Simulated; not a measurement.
Timings for NaAsH2: PBE, CCSD(T) and more

NaAsH2 has 4 atoms, and is taken here as neutral and with spin multiplicity 3, which need not be its ground state. A run at the CCSD(T)/def2-QZVPP level (207 basis functions) needed 8.8 min, on 1 thread of an Arm Neoverse V2.

Neighbour distances: Na–As 2.72 Å, As–H 1.53 Å. Single points, run with an electronic-structure code.

Method   Basis                       Energy (hartree)  Correlation energy (hartree)  Wall time  Hardware                                            Notes
BLYP     def2-QZVPP (207 functions)  −2399.39885       –                             24 s       1 thread, Arm Neoverse V2                           unrestricted
PBE      def2-QZVPP (207 functions)  −2398.89519       –                             21 s       1 thread, Arm Neoverse V2                           unrestricted
B97M-V   def2-QZVPP (207 functions)  −2398.89524       –                             1.7 min    1 thread, Arm Neoverse V2                           unrestricted
r²SCAN   def2-QZVPP (207 functions)  −2399.30827       –                             46 s       1 thread, Arm Neoverse V2                           unrestricted
HF       def2-QZVPP (207 functions)  −2397.22129       –                             11 s       1 thread, Arm Neoverse V2                           unrestricted
B3LYP    def2-QZVPP (207 functions)  −2399.41130       –                             10 s       1 thread, Arm Neoverse V2                           unrestricted
PBE0     def2-QZVPP (207 functions)  −2398.97378       –                             8.5 s      1 thread, Arm Neoverse V2                           unrestricted
ωB97M-V  def2-QZVPP (207 functions)  −2399.19141       –                             31 s       1 thread, Arm Neoverse V2                           unrestricted
B2PLYP   def2-QZVPP (207 functions)  −2398.81289       –                             16 s       1 thread, Arm Neoverse V2                           19 frozen orbitals; unrestricted
CCSD(T)  def2-TZVPP (108 functions)  −2397.32838       −0.16469                      10 s       1 × NVIDIA H100 + 2 threads, AMD EPYC 7R13 (Zen 3)  19 frozen orbitals; restricted open-shell
CCSD(T)  def2-QZVPP (207 functions)  −2397.38957       −0.17340                      8.8 min    1 thread, Arm Neoverse V2                           19 frozen orbitals; restricted open-shell

No ratio to PBE/def2-QZVPP is drawn for the higher levels, because of different hardware or settings or searches for a lower state.

The CCSD(T)/def2-QZVPP run was launched with:
    dft run in.yaml --threads 1 --pin off --events-out ev --progress --plain --max-ram 2393MiB

Times are wall-clock times, each measured once on a shared host, where other jobs can slow it. Other jobs may have used the GPU too. The times of the program are those of a development build of December 2026. Unless noted, its times include a search for a lower state from other starts. The results hold for the settings shown, and need not be converged.
